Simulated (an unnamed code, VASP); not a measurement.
# SrPt2Si2: results and run times by method

The system is a crystal of composition SrPt2Si2. A run at the HSE06 level (5 atoms, 3×3×3 k mesh) finished in 6.7 min in VASP, with 1 MPI rank on an Intel Xeon 6975P-C (Granite Rapids).

Starting cell: 5 atoms, space group I4/mmm, edges of 4.393, 4.393 and 5.915 Å, angles of 68.2°, 68.2° and 90°, 19.43 Å³ per atom. Relaxation of cell and atoms, computed with the unnamed code. Further output: fields on a grid. Settings: plane waves to 420 eV with PAW; a 5×5×5 k mesh; no spin polarisation; PBE. Result: relaxed volume 18.83 Å³/atom, no gap.

Another cell: 5 atoms, space group I4/mmm, edges of 4.231, 4.231 and 5.840 Å, angles of 68.8°, 68.8° and 90°, 17.96 Å³ per atom. Single point with forces and stress, run with VASP 6.6.1. Settings: plane waves to 400 eV with PAW (Pt, Si, Sr_sv); a 3×3×3 k mesh; no spin polarisation. HSE06 took 6.7 min with 1 MPI rank on an Intel Xeon 6975P-C (Granite Rapids). Result: no gap, pressure 2.2 GPa, largest force 0.381 eV/Å.

The time of HSE06 includes a first step with PBE, which took 6.0 s.

Each step of the HSE06 run was launched with `mpirun -np 1 vasp_std > vasp.out`.

Each time is the wall time of a single run on a host shared with other jobs, which makes it rough. The unnamed code was a development build of December 2026. The 3×3×3 mesh is coarse, and a denser one would cost more. Results belong to these settings; their convergence is not shown here.
